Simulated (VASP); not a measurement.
# NaSr2 at 2 levels of theory: results, times and hardware

The system is a crystal of composition NaSr2. A run at the r²SCAN level (6 atoms, 6×6×4 k mesh) finished in 12 min in VASP, with 1 MPI rank on an AMD EPYC (Zen 5).

Cell: 6 atoms, space group P6_3/mmc, edges of 6.551, 6.551 and 7.992 Å, angles of 90°, 90° and 120°, 49.50 Å³ per atom. Single points with forces and stress, run with VASP 6.6.1. Settings: a 6×6×4 k mesh; no spin polarisation. Each one ran with 1 MPI rank on an AMD EPYC (Zen 5).
- PBE (plane waves to 500 eV with PAW (Na_pv, Sr_sv); also fields on a grid): 2.6 min; no gap, pressure 0.0 GPa
- r²SCAN (plane waves to 550 eV with PAW (Na_pv, Sr_sv)): 12 min; no gap, pressure 0.3 GPa

No cost ratio is given, since the runs differ in settings. The time of r²SCAN includes a first step with PBE, which took 2.7 min.

Each step of the r²SCAN run was launched with `mpirun -np 1 vasp_std > vasp.out`.

Each time is the wall time of a single run on a shared host, where other jobs can slow it. Results belong to these settings; their convergence is not shown here.
